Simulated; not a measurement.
# Li2Al: results and run times by method

Li2Al has 3 atoms, and is taken here as neutral and with spin multiplicity 2. A run at the PBE0-D4/def2-TZVP level (65 basis functions) needed 6.0 s, on 4 threads of an Arm Neoverse V1.

Neighbour distances: Li–Al 2.78 Å. Single points, computed with an electronic-structure code. Settings: def2-TZVP (65 functions); unrestricted. Each one ran with 4 threads of an Arm Neoverse V1.

| Method | Energy (hartree) | Wall time | Notes |
| --- | --- | --- | --- |
| PBE-D4 | −257.22615 | 2.1 s | no search from other starts; started from an earlier run |
| r²SCAN-D4 | −257.36387 | 8.5 s | no search from other starts; started from an earlier run |
| PBE0-D4 | −257.25412 | 6.0 s |  |

No ratio to PBE-D4 is drawn for r²SCAN-D4 or PBE0-D4, because of different settings or a start from an earlier run. ⟨S²⟩ of the unrestricted determinant reaches 0.99, against 0.75 for a pure spin state.

The PBE0-D4 run was launched with `dft run in.yaml --threads 4 --pin off --events-out ev --progress --plain --max-ram 3916MiB`.

Each time is the wall time of a single run on a host shared with other jobs, which makes it rough. The times of the program are those of a development build of December 2026. Unless noted, its times include a search for a lower state from other starts. The results hold for the settings shown, and need not be converged.
